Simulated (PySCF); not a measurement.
# How long does PBE0 take for C4H8Si?

C4H8Si (SMILES [SiH3]CC1=CC1) has 13 atoms, and is taken here as neutral and with spin multiplicity 1. An NMR calculation at the PBE0/pcSseg-1 level (132 basis functions) took 11 s in PySCF, on 1 thread of an Arm Neoverse V1. Every run below took under a minute.

Neighbour distances: Si–C 1.92 Å, C–C 1.30 to 1.50 Å, Si–H 1.46 Å, C–H 1.06 to 1.09 Å. NMR calculations, computed with PySCF 2.14.0 (with in-house routines). Settings: density fitting. Hardware for each run: 1 thread of an Arm Neoverse V1.
- HCTH407 (pcseg-1, 114 functions; also field gradients and a triplet excitation): 14 s; mean C shielding 130.8 ppm, mean H shielding 28.71 ppm, HOMO–LUMO gap 4.94 eV
- PBE (6-31G*, 90 functions; continuum solvent, acetone): 6.2 s; mean C shielding 136.9 ppm, mean H shielding 29.16 ppm, HOMO–LUMO gap 4.99 eV
- PBE0 (pcSseg-1, 132 functions; also field gradients): 11 s; mean C shielding 124.0 ppm, mean H shielding 28.59 ppm, HOMO–LUMO gap 6.97 eV

No ratio to PBE/6-31G* is drawn for PBE0/pcSseg-1, since the runs differ in settings.

Each time is the wall time of a single run on a host shared with other jobs, which makes it rough. The results hold for the settings shown, and need not be converged.
